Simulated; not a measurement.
# Timings for C2HFN2S: r²SCAN, CCSD(T) and more

C2HFN2S (SMILES Fc1csnn1) has 7 atoms, and is taken here as neutral and with spin multiplicity 1. A run at the CCSD(T)/def2-SVP level (93 basis functions) took 4.8 s, on 2 threads of an Intel Xeon at 2.7 GHz.

Neighbour distances include: N–S 1.74 Å, C–S 1.71 Å, C–F 1.32 Å, N–N 1.27 Å. Single points, computed with an electronic-structure code. Each one ran with 2 threads of an Intel Xeon at 2.7 GHz.

| Method | Basis | Energy (hartree) | Correlation energy (hartree) | Wall time | Notes |
| --- | --- | --- | --- | --- | --- |
| MP2 | def2-TZVPP (211 functions) | −683.36649 | −1.13412 | 6.0 s | 10 frozen orbitals |
| CCSD(T) | def2-SVP (93 functions) | −682.69879 | −0.95675 | 4.8 s | 10 frozen orbitals |

No ratio is drawn from the two times, since the runs differ in settings.

Another geometry was used too. Neighbour distances include: N–S 1.65 Å, C–S 1.70 Å, C–F 1.32 Å, N–N 1.26 Å. Single point, computed with an electronic-structure code. Settings: def2-SVP (93 functions); no search from other starts. r²SCAN-D4 took 1.6 s on 2 threads of an Intel Xeon at 2.7 GHz. Result: energy −683.78324 hartree.

The CCSD(T)/def2-SVP run was launched with `dft run input.yaml --threads 2 --pin off --max-ram 4350MiB --events-out events.jsonl --progress --plain --runs-dir runs`.

Each time is the wall time of a single run on a host shared with other jobs, which makes it rough. The program was a development build of December 2026, and later builds may differ in speed. Unless noted, its times include a search for a lower state from other starts. The results hold for the settings shown, and need not be converged.
